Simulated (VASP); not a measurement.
How long does r²SCAN take for ZnHOF?

The system is a crystal of composition ZnHOF. A run at the r²SCAN level (16 atoms, 2×7×5 k mesh) finished in 22 min in VASP, with 1 MPI rank on an Intel Xeon Platinum 8259CL (Cascade Lake).

Cell: 16 atoms, space group Pnma, edges of 10.228, 3.112 and 4.716 Å, angles of 90°, 9.38 Å³ per atom. Single points with forces and stress, run with VASP 6.6.1. Settings: plane waves to 520 eV with PAW (F, H, O, Zn); a 2×7×5 k mesh; no spin polarisation. Each run used 1 MPI rank on an Intel Xeon Platinum 8259CL (Cascade Lake).

Method  Gap (eV)  Pressure (GPa)  Largest force (eV/Å)  Wall time  Notes
PBE     2.68      5.3             0.082                 5.8 min
r²SCAN  3.27      −0.7            0.308                 22 min     also field gradients

No ratio is drawn from the two times, since the runs differ in settings. The gap is 0.59 eV wider with r²SCAN than with PBE. The time of r²SCAN includes a first step with PBE, which took 5.7 min.

Each step of the r²SCAN run was launched with:
    mpirun -np 1 vasp_std > vasp.out

Times are wall-clock times, each measured once on a shared host, where other jobs can slow it. Gaps are read on the k mesh, which can miss the band edges. Results belong to these settings; their convergence is not shown here.
